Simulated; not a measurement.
# Zr3Se6: results and run times by method

The system is a slab of composition Zr3Se6. A relaxation of the atoms and part of the cell at the r²SCAN level (9 atoms, 12×12×1 k mesh) needed 5.7 min, on 4 threads of an Arm Neoverse V1. Every run below took under ten minutes.

Starting cell: 9 atoms, edges of 3.742, 3.742 and 56.538 Å, angles of 90°, 90° and 120°. Relaxations of the atoms and part of the cell, run with an electronic-structure code. Settings: a 12×12×1 k mesh; no spin polarisation.

| Method | Basis | Gap (eV) | Wall time | Hardware | Notes |
| --- | --- | --- | --- | --- | --- |
| LDA | PAW, 420 eV | 0.08 | 2.4 min | 4 threads, Arm Neoverse V1 |  |
| PBE-D3(BJ) | PAW, 420 eV | 0.22 | 38 s | 8 threads, Arm Neoverse V2 |  |
| r²SCAN | PAW, 500 eV | 0.81 | 5.7 min | 4 threads, Arm Neoverse V1 | also fields on a grid |

No ratio to PBE-D3(BJ) is drawn for r²SCAN, since the runs differ in hardware and settings.

The r²SCAN run was launched with `dft run input.yaml --threads 4 --pin off --max-ram 10240MiB --backend cpu --events-out ev --progress --plain --runs-dir out`.

Times are wall-clock times, each measured once on a host shared with other jobs, which makes it rough. The times of the program are those of a development build of December 2026. Gaps lie between the cell's highest filled and lowest empty level on the k mesh. Results belong to these settings; their convergence is not shown here.
